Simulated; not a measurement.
# C3H6O: results and run times by method

C3H6O has 10 atoms, and is taken here with a charge of +1 and with spin multiplicity 2. A run at the CCSD(T)/def2-TZVPP level (208 basis functions) took 3.3 min, on 4 threads of an Arm Neoverse V1. Every run below took under five minutes.

Neighbour distances: C–O 1.36 Å, C–C 1.33 to 1.49 Å, O–H 0.96 Å, C–H 1.09 Å. Single points, run with an electronic-structure code. Settings: unrestricted. Each run used 4 threads of an Arm Neoverse V1.

| Method | Basis | Energy (hartree) | Correlation energy (hartree) | Wall time | Notes |
| --- | --- | --- | --- | --- | --- |
| PBE-D4 | def2-TZVPP (208 functions) | −192.65374 | – | 2.2 s |  |
| r²SCAN-D4 | def2-TZVPP (208 functions) | −192.78099 | – | 4.1 s |  |
| B3LYP-D4 | def2-TZVPP (208 functions) | −192.90174 | – | 2.7 s |  |
| PBE0-D4 | def2-TZVPP (208 functions) | −192.66512 | – | 2.8 s |  |
| ωB97M-V | def2-TZVPP (208 functions) | −192.79818 | – | 8.5 s |  |
| B2PLYP | def2-TZVPP (208 functions) | −192.72485 | – | 4.1 s | 4 frozen orbitals |
| MP2 | def2-QZVPP (408 functions) | −192.47987 | −0.74175 | 17 s | 4 frozen orbitals |
| CCSD(T) | def2-TZVPP (208 functions) | −192.48874 | −0.75953 | 3.3 min | 4 frozen orbitals |

No ratio to PBE-D4/def2-TZVPP is drawn for the higher levels, because of different settings or searches for a lower state.

The CCSD(T)/def2-TZVPP run was launched with `dft run in.yaml --threads 4 --pin off --events-out ev --progress --plain --max-ram 10444MiB`.

Each time is the wall time of a single run on a shared host, where other jobs can slow it. The times of the program are those of a development build of December 2026. Unless noted, its times include a search for a lower state from other starts. Results belong to these settings; their convergence is not shown here.
